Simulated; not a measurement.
# How long does r²SCAN take for Li3Cu2O4?

The system is a crystal of composition Li3Cu2O4. A run at the r²SCAN level (9 atoms, 10×10×10 k mesh) needed 6.8 min, on 2 threads of an Arm Neoverse V2. Every run below took under ten minutes.

Cell: 9 atoms, space group Cm, edges of 2.758, 5.154 and 6.642 Å, angles of 73.4°, 78° and 74.5°, 9.59 Å³ per atom. Single points with forces, stress, Bader charges, populations and fields on a grid, computed with an electronic-structure code. Settings: a 10×10×10 k mesh; spin-polarised. Each one ran with 2 threads of an Arm Neoverse V2.

| Method | Basis | Gap (eV) | Pressure (GPa) | Largest force (eV/Å) | Net moment (μB) | Wall time |
| --- | --- | --- | --- | --- | --- | --- |
| LDA | PAW, 420 eV | none | −5.6 | 0.352 | 0.89 | 3.7 min |
| r²SCAN | PAW, 500 eV | none | 0.1 | 0.098 | 1.00 | 6.8 min |

No ratio is drawn from the two times, since the runs differ in settings.

The r²SCAN run was launched with `dft run input.yaml --threads 2 --pin off --max-ram 4096MiB --backend cpu --events-out ev --progress --plain --runs-dir out`.

Each time is the wall time of a single run on a host shared with other jobs, which makes it rough. The program was a development build of December 2026, and later builds may differ in speed. With spin, its times can include a search for a lower state. Results belong to these settings; their convergence is not shown here.
